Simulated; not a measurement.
The cost of calculations on InSi2H6

InSi2H6 (SMILES [SiH3][In+][SiH3]) has 9 atoms, and is taken here with a charge of +1 and with spin multiplicity 3, which need not be its ground state. A run at the PBE0/def2-TZVPD level (196 basis functions) needed 59 s, on 2 threads of an Intel Xeon 6975P-C (Granite Rapids). Every run below took under a minute.

Neighbour distances: In–Si 2.64 Å, Si–H 1.48 Å. Single point, computed with an electronic-structure code. Settings: def2-TZVPD (196 functions); unrestricted; core potential. PBE0 took 59 s on 2 threads of an Intel Xeon 6975P-C (Granite Rapids). Result: energy −772.12438 hartree.

Another geometry was used too. Neighbour distances: In–Si 2.77 to 2.78 Å, Si–H 1.48 Å. Single point, computed with an electronic-structure code. Settings: def2-SVP (92 functions); unrestricted; no search from other starts; core potential. r²SCAN-D4 took 3.9 s on 2 threads of an Intel Xeon 6975P-C (Granite Rapids). Result: energy −772.17407 hartree.

The PBE0/def2-TZVPD run was launched with:
    dft run input.yaml --threads 2 --pin off --max-ram 4350MiB --events-out events.jsonl --progress --plain --runs-dir runs

Each time is the wall time of a single run on a host shared with other jobs, which makes it rough. The program was a development build of December 2026, and later builds may differ in speed. Unless noted, its times include a search for a lower state from other starts. Results belong to these settings; their convergence is not shown here.
